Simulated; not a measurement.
The cost of calculations on Mg3Zn5O8

The system is a periodic cell of composition Mg3Zn5O8. A run at the HSE06 level (96 atoms, 1×1×1 k mesh) needed 44 s, on one NVIDIA GB300 GPU and 8 threads of an Arm Neoverse V2. Every run below took under a minute.

Cell: 96 atoms, space group P1, edges of 9.746, 11.256 and 10.340 Å, angles of 90°, 11.82 Å³ per atom. Single points with forces, populations and analysis of states, run with an electronic-structure code. Settings: a 1×1×1 k mesh; no spin polarisation. Hardware for each run: one NVIDIA GB300 GPU and 8 threads of an Arm Neoverse V2.

Method  Basis        Gap (eV)  Largest force (eV/Å)  Wall time
PBE     PAW, 420 eV  1.65      0.221                 4.4 s
r²SCAN  PAW, 500 eV  2.12      0.126                 6.6 s
HSE06   PAW, 420 eV  3.39      0.183                 44 s

No ratio to PBE is drawn for r²SCAN or HSE06, because of different settings or a GPU on a shared host. The gap is 1.74 eV wider with HSE06 than with PBE.

The HSE06 run was launched with:
    dft run in.yaml --threads 8 --pin off --max-ram 118750MiB --runs-dir r --events-out ev --progress --plain --backend cuda --devices 0,

Each time is the wall time of a single run on a host shared with other jobs, which makes it rough. Other jobs may have used the GPU too. The times of the program are those of a development build of December 2026. Gaps are read on the k mesh, which can miss the band edges. Results belong to these settings; their convergence is not shown here.
